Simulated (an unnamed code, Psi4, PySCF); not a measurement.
# The cost of calculations on C3F6

C3F6 (SMILES FC(F)=C(F)C(F)(F)F) has 9 atoms, and is taken here as neutral and with spin multiplicity 1. A run at the CCSD(T)/def2-TZVPP level (279 basis functions) finished in 12 s in the unnamed code, on one NVIDIA H100 GPU and 2 threads of an AMD EPYC 7R13 (Zen 3).

Neighbour distances: C–F 1.30 to 1.34 Å, C–C 1.33 to 1.50 Å. Single points, computed with the unnamed code. Each run used one NVIDIA H100 GPU and 2 threads of an AMD EPYC 7R13 (Zen 3).

| Method | Basis | Energy (hartree) | Correlation energy (hartree) | HOMO–LUMO gap (eV) | Dipole (D) | Wall time | Notes |
| --- | --- | --- | --- | --- | --- | --- | --- |
| BLYP-D4 | def2-TZVPP (279 functions) | −713.58749 | – | 5.39 | – | 5.0 s |  |
| revPBE-D4 | def2-TZVPP (279 functions) | −713.43490 | – | 5.44 | – | 5.5 s |  |
| B97M-V | def2-TZVPP (279 functions) | −713.43638 | – | 6.11 | – | 3.1 s |  |
| r²SCAN-D4 | def2-TZVPP (279 functions) | −713.34820 | – | 5.90 | 1.12 | 3.5 s | also forces |
| HSE06-D4 | def2-TZVPP (279 functions) | −712.92766 | – | 7.07 | – | 4.3 s |  |
| PBE0-D4 | def2-TZVPP (279 functions) | −712.95691 | – | 7.86 | – | 4.9 s |  |
| ωB97X-V | def2-TZVPP (279 functions) | −713.41574 | – | 12.60 | – | 5.5 s |  |
| B2PLYP | def2-TZVPP (279 functions) | −713.23675 | – | – | – | 6.5 s | 9 frozen orbitals |
| MP2 | def2-TZVPD (351 functions) | −712.44814 | −1.94595 | – | – | 8.0 s | 9 frozen orbitals; also forces |
| RPA@PBE | def2-TZVPP (279 functions) | −713.26768 | −2.88569 | – | – | 7.5 s | 9 frozen orbitals |
| CCSD(T) | def2-TZVPP (279 functions) | −712.50669 | −2.00700 | – | – | 12 s | 9 frozen orbitals |

No ratio to BLYP-D4/def2-TZVPP is drawn for the higher levels, because of different settings or a GPU on a shared host.

Neighbour distances: C–F 1.30 to 1.34 Å, C–C 1.33 to 1.50 Å. Single points, run with Psi4 1.11. Settings: def2-TZVP (279 functions); density fitting.

| Method | Energy (hartree) | Correlation energy (hartree) | HOMO–LUMO gap (eV) | Dipole (D) | Hardware | Notes |
| --- | --- | --- | --- | --- | --- | --- |
| PBE | −712.95783 | – | 5.40 | 1.08 | 1 thread, Intel Xeon Platinum 8488C (Sapphire Rapids) |  |
| r²SCAN | −713.34652 | – | 5.89 | 1.12 | 1 thread, AMD EPYC 7R43 (Zen 3) |  |
| HF | −710.49941 | – | 15.44 | 1.17 | 1 thread, Intel Xeon Platinum 8488C (Sapphire Rapids) | also forces |
| ωB97M-V | −713.48339 | – | 12.43 | 1.11 | 1 thread, AMD EPYC 7R43 (Zen 3) |  |
| B2PLYP | −713.23662 | – | – | – | 1 thread, AMD EPYC 7R43 (Zen 3) | 9 frozen orbitals; density fitting for correlation |
| MP2 | −712.43204 | −1.93263 | – | – | 1 thread, Intel Xeon Platinum 8488C (Sapphire Rapids) | 9 frozen orbitals; density fitting for correlation |

The geometry is the same as just above. Single points, computed with the unnamed code. Each run used 1 thread of an Arm Neoverse V2.

| Method | Basis | Energy (hartree) | Correlation energy (hartree) | HOMO–LUMO gap (eV) | Dipole (D) | Wall time | Notes |
| --- | --- | --- | --- | --- | --- | --- | --- |
| PBE | cc-pVTZ (270 functions) | −712.91552 | – | 5.41 | 1.07 | 62 s | also forces |
| CCSDT(Q) | STO-3G (45 functions) | −701.14055 | −0.31989 | – | – | 50 s | 9 frozen orbitals; scalar-relativistic |

No ratio is drawn from the two times, since the runs differ in settings.

The geometry is the same as just above. Single points, computed with PySCF 2.14.0. Settings: def2-SVP (126 functions).

| Method | Energy (hartree) | HOMO–LUMO gap (eV) | Dipole (D) | Hardware | Notes |
| --- | --- | --- | --- | --- | --- |
| PBE | −712.10166 | 5.38 | 1.05 | 1 thread, Arm Neoverse V2 |  |
| r²SCAN | −712.47346 | 5.88 | 1.10 | 1 thread, Arm Neoverse V2 |  |
| HF | −709.61542 | 15.39 | 1.19 | 1 thread, Intel Xeon at 2.7 GHz | also forces |
| PBE0 | −712.09536 | 7.84 | 1.08 | 1 thread, Arm Neoverse V2 |  |

The CCSD(T)/def2-TZVPP run was launched with `dft run in.yaml --threads 2 --pin off --events-out ev --progress --plain --max-ram 32768MiB --backend cuda --devices 0, --max-vram 18GiB`.

Times are wall-clock times, each measured once on a shared host, where other jobs can slow it. Other jobs may have used the GPU too. The times of the unnamed code are those of a development build of December 2026. Unless noted, its times include a search for a lower state from other starts. The results hold for the settings shown, and need not be converged.
